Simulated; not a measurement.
C5B: results and run times by method

C5B has 6 atoms, and is taken here as neutral and with spin multiplicity 2. A run at the PBE0-D4/def2-TZVP level (186 basis functions) finished in 32 s, on 4 threads of an Intel Xeon Platinum 8488C (Sapphire Rapids), building on an earlier run.

Neighbour distances: C–C 1.29 to 1.31 Å, B–C 1.39 Å. Single points, run with an electronic-structure code. Settings: def2-TZVP (186 functions); unrestricted; no search from other starts; started from an earlier run. Hardware for each run: 4 threads of an Intel Xeon Platinum 8488C (Sapphire Rapids).

Method     Energy (hartree)  Dipole (D)  Wall time  Notes
LDA        −213.03598        –           1.6 s
PBE-D4     −214.80764        5.13        13 s       also forces
r²SCAN-D4  −214.95693        –           21 s
LC-ωPBE    −214.84142        –           8.0 s
PBE0-D4    −214.79789        –           32 s

No ratio to PBE-D4 is drawn for r²SCAN-D4, LC-ωPBE or PBE0-D4, since the runs differ in settings. ⟨S²⟩ of the unrestricted determinant reaches 1.91, against 0.75 for a pure spin state.

The PBE0-D4 run was launched with:
    dft run in.yaml --threads 4 --pin off --events-out ev --progress --plain --max-ram 4787MiB

Times are wall-clock times, each measured once on a shared host, where other jobs can slow it. The times of the program are those of a development build of December 2026. The results hold for the settings shown, and need not be converged.
